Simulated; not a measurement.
# What HF and r²SCAN cost for C4H11BSi

C4H11BSi (SMILES C=CCB(C)[SiH3]) has 17 atoms, and is taken here as neutral and with spin multiplicity 1. A run at the r²SCAN-D4/def2-SVP level (143 basis functions) needed 1.6 s, on 4 threads of an Arm Neoverse V2.

Neighbour distances include: B–Si 1.97 Å, C–C 1.32 to 1.49 Å, B–C 1.58 Å, Si–H 1.47 Å. Single points, computed with an electronic-structure code. Hardware for each run: 4 threads of an Arm Neoverse V2.

| Method | Basis | Energy (hartree) | Wall time | Notes |
| --- | --- | --- | --- | --- |
| r²SCAN-D4 | def2-SVP (143 functions) | −472.97192 | 1.6 s | no search from other starts |
| HF | STO-3G (45 functions) | −465.96840 | 0.14 s |  |

No cost ratio is given, since the runs differ in settings.

The r²SCAN-D4/def2-SVP run was launched with `dft run input.yaml --threads 4 --pin off --max-ram 7830MiB --events-out events.jsonl --progress --plain --runs-dir runs`.

Each time is the wall time of a single run on a shared host, where other jobs can slow it. The program was a development build of December 2026, and later builds may differ in speed. Unless noted, its times include a search for a lower state from other starts. Results belong to these settings; their convergence is not shown here.
